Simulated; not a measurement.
# What PBE and PBE0 cost for Zn2Se3

Zn2Se3 has 5 atoms, and is taken here as neutral and with spin multiplicity 3, which need not be its ground state. A run at the PBE0-D4/def2-TZVPD level (273 basis functions) needed 48 s, on 4 threads of an Arm Neoverse V2. Every run below took under five minutes.

Neighbour distances: Zn–Se 2.30 to 2.53 Å, Zn–Zn 2.59 Å. Single points, computed with an electronic-structure code. Settings: def2-TZVPD (273 functions); unrestricted; no search from other starts. Each one ran with 4 threads of an Arm Neoverse V2.

| Method | Energy (hartree) | Wall time | Notes |
| --- | --- | --- | --- |
| PBE-D4 | −10761.95874 | 26 s | started from an earlier run |
| r²SCAN-D4 | −10763.50273 | 60 s | started from an earlier run |
| PBE0-D4 | −10762.21129 | 48 s |  |

No ratio to PBE-D4 is drawn for r²SCAN-D4 or PBE0-D4, because of different settings or a start from an earlier run.

The PBE0-D4 run was launched with `dft run in.yaml --threads 4 --pin off --events-out ev --progress --plain --max-ram 4787MiB`.

Times are wall-clock times, each measured once on a host shared with other jobs, which makes it rough. The times of the program are those of a development build of December 2026. The results hold for the settings shown, and need not be converged.
